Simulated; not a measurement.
# The cost of calculations on CH5AlFGaO

CH5AlFGaO has 10 atoms, and is taken here with a charge of +1 and with spin multiplicity 2. A run at the ωB97M-V/STO-3G level (47 basis functions) took 46 s, on 4 threads of an Arm Neoverse V2.

Neighbour distances include: Ga–Al 2.51 Å, Al–O 1.70 Å, Al–C 1.99 Å, C–F 1.41 Å. Single point, computed with an electronic-structure code. Settings: STO-3G (47 functions); unrestricted. ωB97M-V took 46 s on 4 threads of an Arm Neoverse V2. Result: energy −2354.85503 hartree.

Another geometry was used too. Neighbour distances include: Ga–Al 2.50 Å, Al–O 1.72 Å, Al–C 2.07 Å, C–F 1.55 Å. The geometry need not be a minimum. Single point, run with an electronic-structure code. Settings: 6-31G* (102 functions); unrestricted. revPBE took 4.8 s on 4 threads of an Arm Neoverse V2. Result: energy −2382.21011 hartree.

The ωB97M-V/STO-3G run was launched with `dft run in.yaml --threads 4 --pin off --events-out ev --progress --plain --max-ram 10444MiB`.

Each time is the wall time of a single run on a shared host, where other jobs can slow it. The times of the program are those of a development build of December 2026. Unless noted, its times include a search for a lower state from other starts. The results hold for the settings shown, and need not be converged.
